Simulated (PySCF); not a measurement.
C8H6O2 at 2 levels of theory: results, times and hardware

C8H6O2 (SMILES O=COC1c2ccccc21) has 16 atoms, and is taken here as neutral and with spin multiplicity 1. A TDDFT calculation at the PBE0/def2-SVPD level (254 basis functions) took 24 s in PySCF, on 1 thread of an AMD EPYC 9R45 (Zen 5).

Neighbour distances: C–O 1.20 to 1.42 Å, C–C 1.36 to 1.48 Å, C–H 1.08 to 1.10 Å. TDDFT calculations with polarisability, run with PySCF 2.14.0 (with in-house routines). Settings: density fitting. Each one ran with 1 thread of an AMD EPYC 9R45 (Zen 5).

Method  Basis                      Lowest singlet excitation (eV)  HOMO–LUMO gap (eV)  Wall time  Notes
KT2     pcSseg-0 (102 functions)   5.04                            4.72                6.7 s      6 singlets and 2 triplets; Tamm–Dancoff
PBE0    def2-SVPD (254 functions)  5.32                            6.48                24 s       6 singlets and 2 triplets

No ratio is drawn from the two times, since the runs differ in settings.

Each time is the wall time of a single run on a host shared with other jobs, which makes it rough. The results hold for the settings shown, and need not be converged.
